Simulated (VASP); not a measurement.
# How long does r²SCAN take for Pt3Al3?

The system is a slab of composition Pt3Al3. A run at the r²SCAN level (6 atoms, 6×6×1 k mesh) took 3.9 min in VASP, with 1 MPI rank on an Intel Xeon 6975P-C (Granite Rapids).

Cell: 6 atoms, edges of 4.372, 3.092 and 16.372 Å, angles of 90°. Single point with forces and stress, run with VASP 6.6.1. Settings: plane waves to 400 eV with PAW (Al, Pt); a 4×6×1 k mesh; no spin polarisation. PBEsol took 51 s with 1 MPI rank on an AMD EPYC (Zen 5). Result: no gap, largest force 1.186 eV/Å.

The forces show that the atoms are well away from equilibrium.

Another structure of this composition: 6 atoms, edges of 3.092, 3.092 and 21.729 Å, angles of 90°. Single point with forces and stress, run with VASP 6.6.1. Settings: plane waves to 520 eV with PAW (Al, Pt); a 6×6×1 k mesh; no spin polarisation. r²SCAN took 3.9 min with 1 MPI rank on an Intel Xeon 6975P-C (Granite Rapids). Result: no gap, largest force 1.523 eV/Å.

The forces show that the atoms are well away from equilibrium. The time of r²SCAN includes a first step with PBE, which took 34 s. A busy host probably lengthened the run of r²SCAN.

Each step of the r²SCAN run was launched with `mpirun -np 1 vasp_std > vasp.out`.

Times are wall-clock times, each measured once on a host shared with other jobs, which makes it rough. Results belong to these settings; their convergence is not shown here.
